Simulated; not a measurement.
# How long does B97 take for CH4BBrFN?

CH4BBrFN has 9 atoms, and is taken here with a charge of +1 and with spin multiplicity 2. A run at the B97/cc-pVDZ level (103 basis functions) finished in 10 s, on 4 threads of an Arm Neoverse V2.

Neighbour distances include: B–Br 1.92 Å, C–F 1.38 Å, C–N 1.42 Å, B–N 1.39 Å. Single points with forces, run with an electronic-structure code. Each run used 4 threads of an Arm Neoverse V2.

| Method | Basis | Energy (hartree) | Wall time | Notes |
| --- | --- | --- | --- | --- |
| revPBE-D3(BJ) | def2-TZVPP (228 functions) | −2793.63187 | 25 s | restricted open-shell |
| B97 | cc-pVDZ (103 functions) | −2793.59724 | 10 s | unrestricted; density fitting |

No ratio is drawn from the two times, since the runs differ in settings.

The B97/cc-pVDZ run was launched with `dft run in.yaml --threads 4 --pin off --events-out ev --progress --plain --max-ram 10444MiB`.

Times are wall-clock times, each measured once on a shared host, where other jobs can slow it. The program was a development build of December 2026, and later builds may differ in speed. Unless noted, its times include a search for a lower state from other starts. Results belong to these settings; their convergence is not shown here.
